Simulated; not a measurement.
# What r²SCAN and CCSD(T) cost for GeNHOBr

GeNHOBr (SMILES [Br][Ge]1[NH][O]1) has 5 atoms, and is taken here as neutral and with spin multiplicity 2. A run at the CCSD(T)/def2-SVP level (97 basis functions) took 38 s, on 2 threads of an Arm Neoverse V1. Every run below took under a minute.

Neighbour distances include: Ge–Br 2.37 Å, Ge–O 2.07 Å, Ge–N 1.97 Å, N–O 1.30 Å. Single points, computed with an electronic-structure code. Settings: unrestricted. Each one ran with 2 threads of an Arm Neoverse V1.

| Method | Basis | Energy (hartree) | Correlation energy (hartree) | Dipole (D) | Wall time | Notes |
| --- | --- | --- | --- | --- | --- | --- |
| PBE0 | def2-TZVPD (197 functions) | −4781.07125 | – | 2.36 | 14 s | also forces |
| MP2 | def2-TZVPP (172 functions) | −4778.63166 | −0.92620 | – | 7.8 s | 20 frozen orbitals |
| CCSD(T) | def2-SVP (97 functions) | −4777.76567 | −0.80730 | – | 38 s | 20 frozen orbitals |

No ratio to PBE0/def2-TZVPD is drawn for MP2/def2-TZVPP or CCSD(T)/def2-SVP, since the runs differ in settings.

Another geometry was used too. Neighbour distances include: Ge–Br 2.38 Å, Ge–O 2.02 Å, Ge–N 1.98 Å, N–O 1.34 Å. Single point, computed with an electronic-structure code. Settings: def2-SVP (97 functions); unrestricted; no search from other starts. r²SCAN-D4 took 3.6 s on 2 threads of an Arm Neoverse V1. Result: energy −4780.96006 hartree.

The CCSD(T)/def2-SVP run was launched with `dft run input.yaml --threads 2 --pin off --max-ram 4350MiB --events-out events.jsonl --progress --plain --runs-dir runs`.

Times are wall-clock times, each measured once on a host shared with other jobs, which makes it rough. The times of the program are those of a development build of December 2026. Unless noted, its times include a search for a lower state from other starts. Results belong to these settings; their convergence is not shown here.
